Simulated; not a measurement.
How long does RPA@PBE take for Sn4Se3?

Sn4Se3 has 7 atoms, and is taken here as neutral and with spin multiplicity 1. A run at the RPA@PBE/def2-SVP level (200 basis functions) needed 15 s, on 4 threads of an Arm Neoverse V2, building on an earlier run. Every run below took under a minute.

Neighbour distances: Sn–Sn 3.22 to 3.23 Å, Sn–Se 2.61 to 2.82 Å. Single points, computed with an electronic-structure code. Settings: no search from other starts; core potential; started from an earlier run. Each run used 4 threads of an Arm Neoverse V2.

Method     Basis                      Energy (hartree)  Correlation energy (hartree)  HOMO–LUMO gap (eV)  Wall time  Notes
PBE-D4     def2-SVP (200 functions)   −8060.26557       –                             1.39                4.3 s
r²SCAN-D4  def2-TZVP (344 functions)  −8062.51124       –                             1.56                22 s
PBE0-D4    def2-SVP (200 functions)   −8060.50466       –                             2.66                10 s
MP2        def2-SVP (200 functions)   −8053.40611       −1.09348                      –                   11 s       43 frozen orbitals
RPA@PBE    def2-SVP (200 functions)   −8053.82661       −1.62188                      –                   15 s       43 frozen orbitals

No ratio to PBE-D4/def2-SVP is drawn for the higher levels, because of different settings or a start from an earlier run.

The RPA@PBE/def2-SVP run was launched with:
    dft run in.yaml --threads 4 --pin off --events-out ev --progress --plain --max-ram 4787MiB

Times are wall-clock times, each measured once on a host shared with other jobs, which makes it rough. The program was a development build of December 2026, and later builds may differ in speed. The results hold for the settings shown, and need not be converged.
